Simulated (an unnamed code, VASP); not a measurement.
# What HSE06 cost for Zn8Ga4N4O8

The system is an interface cell of composition Zn8Ga4N4O8. A run at the HSE06 level (24 atoms, 3×4×1 k mesh) needed 92 s in the unnamed code, on 7 threads of an Arm Neoverse V2.

Cell: 24 atoms, edges of 5.262, 3.230 and 16.603 Å, angles of 90°. Single point with forces, populations and analysis of states, run with the unnamed code. Settings: plane waves to 420 eV with PAW; a 3×4×1 k mesh; no spin polarisation. HSE06 took 92 s on 7 threads of an Arm Neoverse V2. Result: gap 2.15 eV, largest force 0.165 eV/Å.

Another structure of this composition: 24 atoms, edges of 5.262, 3.230 and 16.640 Å, angles of 90°. Single point with forces and stress, run with VASP 6.6.1. Settings: plane waves to 520 eV with PAW (Ga_d, N, O, Zn); a 4×6×1 k mesh; no spin polarisation; PBEsol. Result: gap 0.60 eV, largest force 0.993 eV/Å.

The forces show that the atoms are well away from equilibrium.

Each time is the wall time of a single run on a host shared with other jobs, which makes it rough. The unnamed code was a development build of December 2026, and later builds may differ in speed. Gaps lie between the cell's highest filled and lowest empty level on the k mesh. The results hold for the settings shown, and need not be converged.
